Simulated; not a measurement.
# Timings for AlGeH4: PBE, CCSD(T) and more

AlGeH4 has 6 atoms, and is taken here as neutral and with spin multiplicity 2. A run at the CCSD(T)/def2-TZVPP level (146 basis functions) finished in 66 s, on 2 threads of an Arm Neoverse V1. Every run below took under five minutes.

Neighbour distances: Ge–H 1.53 to 1.55 Å. No bond of normal length joins Al and GeH4, which come within 2.56 Å. Single points, run with an electronic-structure code. Settings: def2-TZVPP (146 functions); unrestricted. Hardware for each run: 2 threads of an Arm Neoverse V1.
- PBE-D4: 6.5 s; energy −2321.29626 hartree
- r²SCAN-D4: 23 s; energy −2321.70991 hartree
- B3LYP-D4: 9.5 s; energy −2321.83697 hartree
- PBE0-D4: 11 s; energy −2321.37622 hartree
- ωB97M-V: 39 s; energy −2321.60230 hartree
- CCSD(T) (14 frozen orbitals): 66 s; energy −2319.91369 hartree, correlation energy −0.36894 hartree

No ratio to PBE-D4 is drawn for the higher levels, because of different settings or searches for a lower state.

The CCSD(T) run was launched with `dft run in.yaml --threads 2 --pin off --events-out ev --progress --plain --max-ram 4352MiB`.

Times are wall-clock times, each measured once on a shared host, where other jobs can slow it. The times of the program are those of a development build of December 2026. Unless noted, its times include a search for a lower state from other starts. The results hold for the settings shown, and need not be converged.
